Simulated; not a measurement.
# The cost of calculations on BSnGeH2F

BSnGeH2F (SMILES F[BH][Sn]#[GeH]) has 6 atoms, and is taken here as neutral and with spin multiplicity 1. A run at the r²SCAN-D4/def2-SVP level (96 basis functions) needed 6.6 s, on 1 thread of an AMD EPYC (Zen 3). Every run below took under ten seconds.

Neighbour distances include: Sn–Ge 2.62 Å, B–Sn 2.30 Å, B–F 1.33 Å, Ge–H 1.62 Å. Single points, computed with an electronic-structure code. Hardware for each run: 1 thread of an AMD EPYC (Zen 3).
- r²SCAN-D4 (def2-SVP, 96 functions; no search from other starts; core potential): 6.6 s; energy −2416.84788 hartree, HOMO–LUMO gap 1.60 eV
- HF (STO-3G, 57 functions): 2.7 s; energy −8138.57286 hartree

No ratio is drawn from the two times, since the runs differ in settings.

The r²SCAN-D4/def2-SVP run was launched with `dft run input.yaml --threads 1 --pin off --max-ram 2610MiB --events-out events.jsonl --progress --plain --runs-dir runs`.

Each time is the wall time of a single run on a host shared with other jobs, which makes it rough. The times of the program are those of a development build of December 2026. Unless noted, its times include a search for a lower state from other starts. The results hold for the settings shown, and need not be converged.
